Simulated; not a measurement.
# What r²SCAN and CCSD(T) cost for C5H5ClO3

C5H5ClO3 (SMILES CC(=O)OC(=O)C=CCl) has 14 atoms, and is taken here as neutral and with spin multiplicity 1. A run at the CCSD(T)/def2-SVP level (155 basis functions) took 71 s, on 4 threads of an Arm Neoverse V1.

Neighbour distances: C–Cl 1.71 Å, C–O 1.19 to 1.39 Å, C–C 1.35 to 1.50 Å, C–H 1.09 to 1.10 Å. Single points, computed with an electronic-structure code. Hardware for each run: 4 threads of an Arm Neoverse V1.

| Method | Basis | Energy (hartree) | Correlation energy (hartree) | Wall time | Notes |
| --- | --- | --- | --- | --- | --- |
| MP2 | def2-TZVPP (360 functions) | −878.18019 | −1.66843 | 15 s | 13 frozen orbitals |
| CCSD(T) | def2-SVP (155 functions) | −877.29046 | −1.42585 | 71 s | 13 frozen orbitals |

No cost ratio is given, since the runs differ in settings.

Another geometry was used too. Neighbour distances: C–Cl 1.69 Å, C–O 1.19 to 1.38 Å, C–C 1.34 to 1.50 Å, C–H 1.08 to 1.09 Å. Single point, computed with an electronic-structure code. Settings: def2-SVP (155 functions); no search from other starts. r²SCAN-D4 took 2.4 s on 4 threads of an Arm Neoverse V1. Result: energy −878.69886 hartree.

The CCSD(T)/def2-SVP run was launched with `dft run input.yaml --threads 4 --pin off --max-ram 7830MiB --events-out events.jsonl --progress --plain --runs-dir runs`.

Each time is the wall time of a single run on a shared host, where other jobs can slow it. The times of the program are those of a development build of December 2026. Unless noted, its times include a search for a lower state from other starts. Results belong to these settings; their convergence is not shown here.
